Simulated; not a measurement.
# Timings for Si3H3O: HF and r²SCAN

Si3H3O (SMILES O=[Si]=[SiH][SiH2]) has 7 atoms, and is taken here as neutral and with spin multiplicity 2. A run at the r²SCAN-D4/def2-SVP level (83 basis functions) finished in 4.2 s, on 2 threads of an AMD EPYC 7R43 (Zen 3). Every run below took under ten seconds.

Neighbour distances: Si–Si 2.25 to 2.33 Å, Si–O 1.52 Å, Si–H 1.49 to 1.52 Å. Single points, computed with an electronic-structure code. Settings: unrestricted. Each one ran with 2 threads of an AMD EPYC 7R43 (Zen 3).

| Method | Basis | Energy (hartree) | Wall time | Notes |
| --- | --- | --- | --- | --- |
| r²SCAN-D4 | def2-SVP (83 functions) | −944.93233 | 4.2 s | no search from other starts |
| HF | STO-3G (35 functions) | −932.21008 | 1.6 s |  |

No ratio is drawn from the two times, since the runs differ in settings. ⟨S²⟩ of the unrestricted determinant reaches 1.72, against 0.75 for a pure spin state.

The r²SCAN-D4/def2-SVP run was launched with `dft run input.yaml --threads 2 --pin off --max-ram 4350MiB --events-out events.jsonl --progress --plain --runs-dir runs`.

Each time is the wall time of a single run on a host shared with other jobs, which makes it rough. The times of the program are those of a development build of December 2026. Unless noted, its times include a search for a lower state from other starts. Results belong to these settings; their convergence is not shown here.
